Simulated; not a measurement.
# Timings for GaSi2NH3: r²SCAN, CCSD(T) and more

GaSi2NH3 (SMILES [SiH][SiH][NH][Ga]) has 7 atoms, and is taken here as neutral and with spin multiplicity 2. A run at the CCSD(T)/def2-SVP level (97 basis functions) needed 23 s, on 2 threads of an Intel Xeon Platinum 8259CL (Cascade Lake). Every run below took under a minute.

Neighbour distances include: Ga–N 2.02 Å, Si–Si 2.27 Å, Si–N 1.69 Å, Si–H 1.51 to 1.52 Å. Single points, computed with an electronic-structure code. Settings: unrestricted. Each run used 2 threads of an Intel Xeon Platinum 8259CL (Cascade Lake).

| Method | Basis | Energy (hartree) | Correlation energy (hartree) | Wall time | Notes |
| --- | --- | --- | --- | --- | --- |
| MP2 | def2-TZVPP (205 functions) | −2557.94420 | −0.62717 | 23 s | 20 frozen orbitals |
| CCSD(T) | def2-SVP (97 functions) | −2557.38257 | −0.58794 | 23 s | 20 frozen orbitals |

No cost ratio is given, since the runs differ in settings.

Another geometry was used too. Neighbour distances include: Ga–N 1.99 Å, Si–Si 2.25 Å, Si–N 1.71 Å, Si–H 1.49 to 1.52 Å. Single point, computed with an electronic-structure code. Settings: def2-SVP (97 functions); unrestricted; no search from other starts. r²SCAN-D4 took 4.5 s on 2 threads of an Intel Xeon Platinum 8259CL (Cascade Lake). Result: energy −2559.79529 hartree.

The CCSD(T)/def2-SVP run was launched with `dft run input.yaml --threads 2 --pin off --max-ram 4350MiB --events-out events.jsonl --progress --plain --runs-dir runs`.

Each time is the wall time of a single run on a shared host, where other jobs can slow it. The times of the program are those of a development build of December 2026. Unless noted, its times include a search for a lower state from other starts. Results belong to these settings; their convergence is not shown here.
